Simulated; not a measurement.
# KZrS2: results and run times by method

The system is a crystal of composition KZrS2. A run at the B3LYP level (4 atoms, 6×6×6 k mesh) took 2.3 min, on 4 threads of an Arm Neoverse V1. Every run below took under five minutes.

Starting cell: 4 atoms, space group R-3m, edges of 7.755 Å, angles of 27.9°, 22.50 Å³ per atom. Relaxations at fixed volume, run with an electronic-structure code. Settings: an 8×8×8 k mesh; no spin polarisation. Each run used 4 threads of an Arm Neoverse V1.
- BLYP (plane waves to 420 eV with PAW): 7.8 s; no gap
- PBE-D4 (plane waves to 420 eV with PAW): 7.4 s; no gap
- r²SCAN-D3(BJ)-ATM (plane waves to 500 eV with PAW): 18 s; no gap

No ratio to PBE-D4 is drawn for r²SCAN-D3(BJ)-ATM, since the runs differ in settings.

The cell is the same as at the start above. Single points with forces, stress and populations, run with an electronic-structure code. Settings: plane waves to 420 eV with PAW; a 6×6×6 k mesh; no spin polarisation. Each one ran with 4 threads of an Arm Neoverse V1.
- PBE (also fields on a grid): 1.5 s; no gap, pressure 0.5 GPa, largest force 0.055 eV/Å
- B3LYP (also DOS): 2.3 min; no gap, pressure 2.2 GPa, largest force 0.013 eV/Å

No ratio is drawn from the two times, since the runs differ in settings.

The B3LYP run was launched with `dft run input.yaml --threads 4 --pin off --max-ram 8192MiB --backend cpu --events-out ev --progress --plain --runs-dir out`.

Each time is the wall time of a single run on a host shared with other jobs, which makes it rough. The times of the program are those of a development build of December 2026. Results belong to these settings; their convergence is not shown here.
